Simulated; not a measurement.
# What PBE and CCSD(T) cost for Na4Li3

Na4Li3 has 7 atoms, and is taken here with a charge of −1 and with spin multiplicity 1. A run at the CCSD(T)/def2-SVPD level (108 basis functions) finished in 17 s, on 4 threads of an Arm Neoverse V2, building on an earlier run. Every run below took under a minute.

Neighbour distances: Na–Na 3.42 to 4.02 Å, Na–Li 3.19 to 3.57 Å, Li–Li 2.93 to 3.04 Å. Single points, computed with an electronic-structure code. Settings: no search from other starts. Hardware for each run: 4 threads of an Arm Neoverse V2.

| Method | Basis | Energy (hartree) | Correlation energy (hartree) | HOMO–LUMO gap (eV) | Wall time | Notes |
| --- | --- | --- | --- | --- | --- | --- |
| BLYP | def2-TZVPD (191 functions) | −671.75698 | – | 0.69 | 3.3 s | started from an earlier run |
| PBE | def2-TZVPD (191 functions) | −671.26143 | – | 0.71 | 2.8 s | started from an earlier run |
| B97M-V | def2-TZVPD (191 functions) | −671.70241 | – | 0.68 | 13 s | started from an earlier run |
| r²SCAN | def2-TZVPD (191 functions) | −671.63404 | – | 0.79 | 7.5 s | started from an earlier run; also forces |
| HF | STO-3G (51 functions) | −661.19263 | – | 5.61 | 0.15 s |  |
| B3LYP | def2-TZVPD (191 functions) | −671.84612 | – | 1.30 | 4.2 s | started from an earlier run |
| PBE0 | def2-TZVPD (191 functions) | −671.32379 | – | 1.47 | 4.1 s | started from an earlier run |
| ωB97M-V | def2-TZVPD (191 functions) | −671.66845 | – | 3.15 | 15 s | started from an earlier run |
| PBE-QIDH | def2-TZVPD (191 functions) | −671.17602 | – | – | 7.0 s | 4 frozen orbitals; started from an earlier run |
| MP2 | def2-TZVPD (191 functions) | −670.64345 | −0.87934 | – | 2.7 s | 4 frozen orbitals; started from an earlier run |
| RPA@PBE | def2-TZVPD (191 functions) | −671.16207 | −1.42578 | – | 6.5 s | 4 frozen orbitals; started from an earlier run |
| CCSD(T) | def2-SVPD (108 functions) | −669.67869 | −0.17121 | – | 17 s | 4 frozen orbitals; started from an earlier run |

No ratio to PBE/def2-TZVPD is drawn for the higher levels, because of different settings or a start from an earlier run. The highest filled level lies above zero in at least one run, where the extra charge is then held only by the finite basis.

The CCSD(T)/def2-SVPD run was launched with `dft run in.yaml --threads 4 --pin off --events-out ev --progress --plain --max-ram 3916MiB`.

Times are wall-clock times, each measured once on a shared host, where other jobs can slow it. The program was a development build of December 2026, and later builds may differ in speed. Results belong to these settings; their convergence is not shown here.
